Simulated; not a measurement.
What PBEsol and HSE06 cost for Na31MnF32

The system is a supercell of composition Na31MnF32 with a charge of −1 per cell. A run at the HSE06 level (64 atoms, 1×1×1 shifted k mesh) finished in 66 s, on one NVIDIA GB200 GPU and 8 threads of an Arm Neoverse V2.

Cell: 64 atoms, edges of 9.260 Å, angles of 90°, 12.41 Å³ per atom. Single point with forces, populations and analysis of states, computed with an electronic-structure code. Settings: plane waves to 420 eV with PAW; a 1×1×1 shifted k mesh; spin-polarised; symmetry off; total moment held. HSE06 took 66 s on one NVIDIA GB200 GPU and 8 threads of an Arm Neoverse V2. Result: gap 0.29 eV, largest force 0.308 eV/Å, net moment 1.00 μB.

At one k point in this cell, the results of HSE06 may be off.

Starting cell: 64 atoms, edges of 9.260 Å, angles of 90°, 12.41 Å³ per atom. Its atoms' positions may differ from those above. Relaxation of the atoms, run with an electronic-structure code. Further output: populations. Settings: plane waves to 420 eV with PAW; a 1×1×1 shifted k mesh; spin-polarised; symmetry off. PBEsol took 8.2 s on one NVIDIA GB200 GPU and 8 threads of an Arm Neoverse V2. Result: gap 0.43 eV, net moment 5.00 μB.

The HSE06 run was launched with:
    dft run in.yaml --threads 8 --pin off --max-ram 118750MiB --runs-dir r --events-out ev --progress --plain --backend cuda --devices 0, --max-vram 170GiB

Times are wall-clock times, each measured once on a host shared with other jobs, which makes it rough. Other jobs may have used the GPU too. The program was a development build of December 2026, and later builds may differ in speed. With spin, its times can include a search for a lower state. Gaps lie between the cell's highest filled and lowest empty level on the k mesh. The results hold for the settings shown, and need not be converged.
